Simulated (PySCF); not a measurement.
C6H14P: results and run times by method

C6H14P (SMILES CCC1C(C)[PH+]1C) has 21 atoms, and is taken here with a charge of +1 and with spin multiplicity 1. An NMR calculation at the PBE0/pcSseg-1 level (196 basis functions) needed 23 s in PySCF, on 1 thread of an Arm Neoverse V2. Every run below took under a minute.

Neighbour distances: C–P 1.81 Å, C–C 1.51 to 1.54 Å, P–H 1.37 Å, C–H 1.09 Å. NMR calculations, run with PySCF 2.14.0 (with in-house routines). Settings: density fitting. Each one ran with 1 thread of an Arm Neoverse V2.

Method  Basis                     Mean C shielding (ppm)  Mean H shielding (ppm)  HOMO–LUMO gap (eV)  Wall time  Notes
KT3     IGLO-II (251 functions)   167.4                   30.08                   6.08                53 s       also fields on a grid
PBE0    pcSseg-1 (196 functions)  165.4                   29.59                   8.18                23 s       also field gradients

No cost ratio is given, since the runs differ in settings.

Times are wall-clock times, each measured once on a shared host, where other jobs can slow it. The results hold for the settings shown, and need not be converged.
